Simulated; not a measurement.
# H13O6 at 3 levels of theory: results, times and hardware

H13O6 (SMILES O.O.O.O.O.[OH3+]) has 19 atoms, and is taken here with a charge of +1 and with spin multiplicity 1. A geometry optimisation at the PBE0-D4/def2-TZVP level (264 basis functions) finished in 2.0 min, on 4 threads of an Intel Xeon Platinum 8488C (Sapphire Rapids). Every run below took under five minutes.

Neighbour distances at the start: O–H 0.98 to 1.10 Å. No bond of normal length joins its 6 pieces, which come within 1.36 Å. Geometry optimisations, run with an electronic-structure code.
- PBE-D4 (def2-SVP, 149 functions): 67 s on 4 threads of an Intel Xeon at 2.7 GHz; energy −458.15233 hartree
- HF (6-31G*, 116 functions): 45 s on 4 threads of an Intel Xeon at 2.7 GHz; energy −456.51388 hartree
- PBE0-D4 (def2-TZVP, 264 functions): 2.0 min on 4 threads of an Intel Xeon Platinum 8488C (Sapphire Rapids); energy −458.72720 hartree

No ratio to PBE-D4/def2-SVP is drawn for PBE0-D4/def2-TZVP, since the runs differ in hardware and settings.

The PBE0-D4/def2-TZVP run was launched with `dft run input.yaml --threads 4 --pin off --max-ram 10240MiB --backend cpu --events-out ev --progress --plain --runs-dir out`.

Times are wall-clock times, each measured once on a host shared with other jobs, which makes it rough. The program was a development build of December 2026, and later builds may differ in speed. Unless noted, its times include a search for a lower state from other starts. Results belong to these settings; their convergence is not shown here.
